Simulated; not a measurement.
# What PBE and CCSD(T) cost for LiAlBSiH5

LiAlBSiH5 has 9 atoms, and is taken here as neutral and with spin multiplicity 1. A run at the CCSD(T)/def2-TZVPP level (204 basis functions) needed 44 s, on 2 threads of an Arm Neoverse V1.

Neighbour distances include: Al–Si 2.39 Å, B–Si 2.08 Å, Li–Al 2.65 Å, Li–B 2.18 Å. Single points, run with an electronic-structure code. Settings: def2-TZVPP (204 functions). Hardware for each run: 2 threads of an Arm Neoverse V1.

| Method | Energy (hartree) | Correlation energy (hartree) | HOMO–LUMO gap (eV) | Wall time | Notes |
| --- | --- | --- | --- | --- | --- |
| PBE-D4 | −566.94851 | – | – | 2.6 s |  |
| r²SCAN-D4 | −567.21930 | – | – | 4.9 s |  |
| B3LYP-D4 | −567.36877 | – | – | 3.3 s |  |
| PBE0-D4 | −567.01105 | – | 3.39 | 3.6 s |  |
| ωB97M-V | −567.22097 | – | – | 12 s |  |
| CCSD(T) | −566.31914 | −0.44735 | – | 44 s | 11 frozen orbitals |

With matching settings and hardware, r²SCAN-D4 took about 1.9 times as long as PBE-D4, ωB97M-V about 4.6 times and CCSD(T) about 17 times.

The CCSD(T) run was launched with `dft run in.yaml --threads 2 --pin off --events-out ev --progress --plain --max-ram 4352MiB`.

Each time is the wall time of a single run on a host shared with other jobs, which makes it rough. The times of the program are those of a development build of December 2026. Unless noted, its times include a search for a lower state from other starts. Results belong to these settings; their convergence is not shown here.
